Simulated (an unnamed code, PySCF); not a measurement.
# The cost of calculations on C3H3F5

C3H3F5 (SMILES CC(F)(F)C(F)(F)F) has 11 atoms, and is taken here as neutral and with spin multiplicity 1. A run at the CCSD(T)/def2-SVP level (127 basis functions) needed 66 s in the unnamed code, on 2 threads of an Arm Neoverse V1.

Neighbour distances: C–F 1.32 to 1.35 Å, C–C 1.50 to 1.54 Å, C–H 1.10 Å. Single points, computed with the unnamed code. Hardware for each run: 2 threads of an Arm Neoverse V1.

| Method | Basis | Energy (hartree) | Correlation energy (hartree) | Wall time | Notes |
| --- | --- | --- | --- | --- | --- |
| MP2 | def2-TZVPP (290 functions) | −614.55744 | −1.72555 | 14 s | 8 frozen orbitals |
| CCSD(T) | def2-SVP (127 functions) | −613.45705 | −1.38058 | 66 s | 8 frozen orbitals |

No cost ratio is given, since the runs differ in settings.

Another geometry was used too. Neighbour distances: C–F 1.33 to 1.36 Å, C–C 1.51 to 1.56 Å, C–H 1.09 Å. NMR calculation, run with PySCF 2.14.0 (with in-house routines). Settings: pcSseg-1 (151 functions); density fitting; PBE0. Result: mean C shielding 95.1 ppm, mean H shielding 29.85 ppm, HOMO–LUMO gap 12.02 eV.

Another geometry was used too. Neighbour distances: C–F 1.33 to 1.36 Å, C–C 1.51 to 1.55 Å, C–H 1.09 Å. Single point, run with the unnamed code. Settings: def2-SVP (127 functions); no search from other starts. r²SCAN-D4 took 2.7 s on 2 threads of an Arm Neoverse V1. Result: energy −614.61369 hartree.

The CCSD(T)/def2-SVP run was launched with `dft run input.yaml --threads 2 --pin off --max-ram 4350MiB --events-out events.jsonl --progress --plain --runs-dir runs`.

Times are wall-clock times, each measured once on a shared host, where other jobs can slow it. The times of the unnamed code are those of a development build of December 2026. Unless noted, its times include a search for a lower state from other starts. Results belong to these settings; their convergence is not shown here.
